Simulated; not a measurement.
# YbPtIn at 2 levels of theory: results, times and hardware

The system is a crystal of composition YbPtIn. A run at the r²SCAN level (9 atoms, 3×3×5 k mesh) finished in 23 s, on 1 thread of an AMD EPYC 9R45 (Zen 5).

Starting cell: 9 atoms, space group P-62m, edges of 7.590, 7.590 and 4.018 Å, angles of 90°, 90° and 120°, 22.27 Å³ per atom. Relaxation of cell and atoms, run with an electronic-structure code. Settings: plane waves to 420 eV with PAW; a 6×6×10 k mesh; no spin polarisation. PBE took 8.8 min on 1 thread of an Arm Neoverse V2. Result: relaxed volume 22.29 Å³/atom, no gap.

Another cell: 9 atoms, space group P-62m, edges of 7.536, 7.536 and 3.828 Å, angles of 90°, 90° and 60°, 20.92 Å³ per atom. Single point with forces, stress and fields on a grid, run with an electronic-structure code. Settings: plane waves to 500 eV with PAW; a 3×3×5 k mesh; no spin polarisation. r²SCAN took 23 s on 1 thread of an AMD EPYC 9R45 (Zen 5). Result: no gap, pressure 4.4 GPa, largest force 1.204 eV/Å.

The forces show that the atoms are well away from equilibrium.

The r²SCAN run was launched with `dft run input.yaml --threads 1 --pin off --max-ram 2560MiB --backend cpu --events-out ev --progress --plain --runs-dir out`.

Times are wall-clock times, each measured once on a host shared with other jobs, which makes it rough. The times of the program are those of a development build of December 2026. The results hold for the settings shown, and need not be converged.
